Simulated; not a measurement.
# The cost of calculations on CH2AlBr2F

CH2AlBr2F (SMILES [F][AlH-]1[Br+][CH]1Br) has 7 atoms, and is taken here as neutral and with spin multiplicity 1. A run at the r²SCAN-D4/def2-SVP level (120 basis functions) needed 2.8 s, on 2 threads of an Arm Neoverse V1. Every run below took under ten seconds.

Neighbour distances include: Al–Br 2.49 Å, C–Br 1.93 to 2.09 Å, Al–F 1.64 Å, Al–C 2.02 Å. Single points, computed with an electronic-structure code. Each one ran with 2 threads of an Arm Neoverse V1.

| Method | Basis | Energy (hartree) | Wall time | Notes |
| --- | --- | --- | --- | --- |
| r²SCAN-D4 | def2-SVP (120 functions) | −5529.03826 | 2.8 s | no search from other starts |
| HF | STO-3G (57 functions) | −5464.99066 | 0.32 s |  |

No ratio is drawn from the two times, since the runs differ in settings.

The r²SCAN-D4/def2-SVP run was launched with `dft run input.yaml --threads 2 --pin off --max-ram 4350MiB --events-out events.jsonl --progress --plain --runs-dir runs`.

Each time is the wall time of a single run on a shared host, where other jobs can slow it. The program was a development build of December 2026, and later builds may differ in speed. Unless noted, its times include a search for a lower state from other starts. The results hold for the settings shown, and need not be converged.
